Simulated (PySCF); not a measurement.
C4H6Br2Si at 2 levels of theory: results, times and hardware

C4H6Br2Si (SMILES C=C[Si](Br)(Br)C=C) has 13 atoms, and is taken here as neutral and with spin multiplicity 1. An NMR calculation at the PBE0/pcSseg-1 level (204 basis functions) finished in 88 s in PySCF, on 1 thread of an Arm Neoverse N1. Every run below took under five minutes.

Neighbour distances: Si–Br 2.23 Å, Si–C 1.85 to 1.86 Å, C–C 1.34 Å, C–H 1.10 Å. NMR calculations, run with PySCF 2.14.0 (with in-house routines). Settings: pcSseg-1 (204 functions); density fitting. Each one ran with 1 thread of an Arm Neoverse N1.

Method   Mean C shielding (ppm)  Mean H shielding (ppm)  HOMO–LUMO gap (eV)  Wall time  Notes
PBE0     40.5                    24.78                   6.71                88 s       also field gradients and fields on a grid
ωB97X-D  40.1                    24.92                   10.31               89 s

No cost ratio is given, since the runs differ in settings.

Each time is the wall time of a single run on a host shared with other jobs, which makes it rough. The results hold for the settings shown, and need not be converged.
